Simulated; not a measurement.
# The cost of calculations on Li3H2

Li3H2 has 5 atoms, and is taken here as neutral and with spin multiplicity 4, which need not be its ground state. A run at the CCSD(T)/def2-TZVPP level (85 basis functions) finished in 2.2 s, on 4 threads of an Arm Neoverse V1, building on an earlier run.

Neighbour distances: Li–Li 3.02 to 3.07 Å. No bond of normal length joins Li3, H and H, which come within 0.80 Å. Single points, run with an electronic-structure code. Settings: unrestricted; no search from other starts. Each run used 4 threads of an Arm Neoverse V1.

| Method | Basis | Energy (hartree) | Correlation energy (hartree) | Wall time | Notes |
| --- | --- | --- | --- | --- | --- |
| BLYP-D4 | def2-TZVP (54 functions) | −23.62873 | – | 0.45 s | started from an earlier run |
| PBE-D4 | def2-TZVP (54 functions) | −23.57288 | – | 0.45 s | started from an earlier run |
| r²SCAN-D4 | def2-TZVP (54 functions) | −23.63115 | – | 1.1 s | started from an earlier run |
| HF | STO-3G (17 functions) | −23.05213 | – | 0.05 s |  |
| CAM-B3LYP-D4 | def2-TZVP (54 functions) | −23.59203 | – | 0.60 s | started from an earlier run |
| r²SCANh-D4 | def2-TZVP (54 functions) | −23.62931 | – | 1.1 s | started from an earlier run |
| ωB97X-V | def2-TZVP (54 functions) | −23.61008 | – | 2.0 s | started from an earlier run |
| MP2 | def2-TZVP (54 functions) | −23.54804 | −0.12892 | 0.15 s | no frozen orbitals; started from an earlier run |
| RPA@PBE | def2-TZVP (54 functions) | −23.72048 | −0.31354 | 0.60 s | no frozen orbitals; started from an earlier run |
| CCSD(T) | def2-TZVPP (85 functions) | −23.58963 | −0.16534 | 2.2 s | no frozen orbitals; started from an earlier run |

No ratio to PBE-D4/def2-TZVP is drawn for the higher levels, because of different settings or a start from an earlier run.

The CCSD(T)/def2-TZVPP run was launched with `dft run in.yaml --threads 4 --pin off --events-out ev --progress --plain --max-ram 3916MiB`.

Each time is the wall time of a single run on a host shared with other jobs, which makes it rough. The program was a development build of December 2026, and later builds may differ in speed. Results belong to these settings; their convergence is not shown here.
